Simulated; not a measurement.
How long does r²SCAN take for TlF3?

The system is a crystal of composition TlF3. A relaxation of the atoms at the r²SCAN level (16 atoms, 5×4×6 k mesh) needed 66 s, on 4 threads of an Arm Neoverse V2. Every run below took under five minutes.

Starting cell: 16 atoms, space group Pnma, edges of 5.933, 7.006 and 4.800 Å, angles of 90°, 12.47 Å³ per atom. Relaxations of the atoms, run with an electronic-structure code. Further output: populations and field gradients. Settings: a 5×4×6 k mesh; no spin polarisation. Each run used 4 threads of an Arm Neoverse V2.

Method  Basis        Gap (eV)  Wall time  Notes
PBE     PAW, 420 eV  1.29      24 s
r²SCAN  PAW, 500 eV  1.96      66 s       also fields on a grid

No ratio is drawn from the two times, since the runs differ in settings.

The r²SCAN run was launched with:
    dft run input.yaml --threads 4 --pin off --max-ram 8192MiB --backend cpu --events-out ev --progress --plain --runs-dir out

Times are wall-clock times, each measured once on a host shared with other jobs, which makes it rough. The times of the program are those of a development build of December 2026. Gaps are read on the k mesh, which can miss the band edges. Results belong to these settings; their convergence is not shown here.
